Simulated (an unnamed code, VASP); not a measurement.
# GeCF2: results and run times by method

The system is a slab of composition GeCF2. A run at the HSE06 level (4 atoms, 6×6×1 k mesh) finished in 19 s in the unnamed code, on one NVIDIA H100 GPU and 2 threads of an AMD EPYC 7R13 (Zen 3).

Cell: 4 atoms, edges of 3.297, 3.297 and 30.662 Å, angles of 90°, 90° and 120°. Single points with forces and stress, computed with the unnamed code. Settings: no spin polarisation.

| Method | Basis | k mesh | Gap (eV) | Largest force (eV/Å) | Wall time | Hardware | Notes |
| --- | --- | --- | --- | --- | --- | --- | --- |
| PBE | PAW, 420 eV | 6×6×1 | 1.86 | 0.722 | 2.8 s | 4 threads, Arm Neoverse V1 |  |
| r²SCAN | PAW, 500 eV | 12×12×1 | 2.17 | 0.001 | 5.6 s | 4 threads, Intel Xeon 6975P-C (Granite Rapids) | also bands on a path and fields on a grid |
| HSE06 | PAW, 420 eV | 6×6×1 | 3.10 | 0.383 | 19 s | 1 × NVIDIA H100 + 2 threads, AMD EPYC 7R13 (Zen 3) | also bands on a path and fields on a grid |
| PBE0 | PAW, 420 eV | 6×6×1 | 3.83 | 0.372 | 50 s | 4 threads, Intel Xeon 6975P-C (Granite Rapids) | also bands on a path |
| r²SCAN0 | PAW, 500 eV | 6×6×1 | 3.98 | 0.539 | 87 s | 4 threads, Intel Xeon 6975P-C (Granite Rapids) | also bands on a path and fields on a grid |
| r²SCANh | PAW, 500 eV | 6×6×1 | 2.88 | 0.221 | 74 s | 4 threads, Intel Xeon 6975P-C (Granite Rapids) | also bands on a path and fields on a grid |

No ratio to PBE is drawn for the higher levels, since the runs differ in hardware and settings. From PBE to HSE06 the gap goes from 1.86 to 3.10 eV.

The cell is the same as above. Single points with forces and stress, run with VASP 6.6.1. Settings: a 6×6×1 k mesh; no spin polarisation. Each run used 1 MPI rank on an Intel Xeon.

| Method | Basis | Gap (eV) | Largest force (eV/Å) |
| --- | --- | --- | --- |
| PBE | PAW (C, F, Ge_d), 520 eV | 1.85 | 0.811 |
| r²SCAN | PAW (C, F, Ge_d), 580 eV | 2.14 | 0.376 |
| r²SCAN0 | PAW (C, F, Ge_d), 580 eV | 3.98 | 0.293 |

r²SCAN and r²SCAN0 include a first step with PBE.

The starting cell is the same as above. Relaxation of the atoms and part of the cell, run with the unnamed code. Settings: plane waves to 420 eV with PAW; a 6×6×1 k mesh; no spin polarisation. HSE06 took 3.0 min on 4 threads of an Intel Xeon 6975P-C (Granite Rapids). Result: gap 3.07 eV.

Another structure of this composition, at the start: 4 atoms, edges of 3.342, 3.342 and 30.662 Å, angles of 90°, 90° and 120°. Relaxations of the atoms and part of the cell, computed with the unnamed code. Settings: a 12×12×1 k mesh; no spin polarisation. Each one ran with 4 threads of an Intel Xeon 6975P-C (Granite Rapids).

| Method | Basis | Gap (eV) | Wall time |
| --- | --- | --- | --- |
| LDA | PAW, 420 eV | 1.66 | 13 s |
| r²SCAN | PAW, 500 eV | 2.17 | 19 s |

No cost ratio is given, since the runs differ in settings.

The r²SCAN (unnamed code, relaxation) run was launched with `dft run input.yaml --threads 4 --pin off --max-ram 5529MiB --backend cpu --events-out ev --progress --plain --runs-dir out`.

Times are wall-clock times, each measured once on a shared host, where other jobs can slow it. Other jobs may have used the GPU too. The times of the unnamed code are those of a development build of December 2026. Gaps lie between the cell's highest filled and lowest empty level on the k mesh. Results belong to these settings; their convergence is not shown here.
